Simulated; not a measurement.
# The cost of calculations on C6H14Cl2O2Ti

C6H14Cl2O2Ti (SMILES CC(C)[O][Ti]([Cl])([Cl])[O]C(C)C) has 25 atoms, and is taken here as neutral and with spin multiplicity 1. A run at the CCSD(T)/def2-TZVPP level (592 basis functions) took 95 s, on one NVIDIA H100 GPU and 11 threads of an AMD EPYC 7R13 (Zen 3). Every run below took under five minutes.

Neighbour distances include: Ti–Cl 2.22 Å, Ti–O 1.74 to 1.75 Å, C–O 1.41 Å, C–C 1.51 Å. Single points, run with an electronic-structure code. Hardware for each run: one NVIDIA H100 GPU and 11 threads of an AMD EPYC 7R13 (Zen 3).

| Method | Basis | Energy (hartree) | Correlation energy (hartree) | HOMO–LUMO gap (eV) | Dipole (D) | Wall time | Notes |
| --- | --- | --- | --- | --- | --- | --- | --- |
| LDA | def2-TZVPP (592 functions) | −2149.54788 | – | 3.97 | – | 6.5 s |  |
| revPBE-D4 | def2-TZVPP (592 functions) | −2157.52498 | – | 4.06 | – | 11 s |  |
| B97M-V | def2-TZVPP (592 functions) | −2157.36564 | – | 4.50 | – | 8.5 s |  |
| r²SCAN-D4 | def2-TZVPP (592 functions) | −2157.55502 | – | 4.42 | 4.61 | 9.0 s | also forces |
| HSE06-D4 | def2-TZVPP (592 functions) | −2156.85413 | – | 5.55 | – | 8.0 s |  |
| PBE0-D4 | def2-TZVPP (592 functions) | −2156.90054 | – | 6.33 | – | 8.0 s |  |
| ωB97X-V | def2-TZVPP (592 functions) | −2157.45999 | – | 10.84 | – | 6.5 s |  |
| B2PLYP | def2-TZVPP (592 functions) | −2157.10095 | – | – | – | 8.0 s | 23 frozen orbitals |
| MP2 | def2-QZVPP (1109 functions) | −2155.50357 | −2.52009 | – | – | 11 s | 23 frozen orbitals |
| RPA@PBE | def2-TZVPP (592 functions) | −2156.51895 | −3.77475 | – | – | 13 s | 23 frozen orbitals |
| CCSD(T) | def2-TZVPP (592 functions) | −2155.46360 | −2.53852 | – | – | 95 s | 23 frozen orbitals |

No ratio to LDA/def2-TZVPP is drawn for the higher levels, because of different settings or a GPU on a shared host.

The CCSD(T)/def2-TZVPP run was launched with `dft run in.yaml --threads 11 --pin off --events-out ev --progress --plain --max-ram 174080MiB --backend cuda --devices 0, --max-vram 75GiB`.

Times are wall-clock times, each measured once on a shared host, where other jobs can slow it. The times of the program are those of a development build of December 2026. Unless noted, its times include a search for a lower state from other starts. The results hold for the settings shown, and need not be converged.
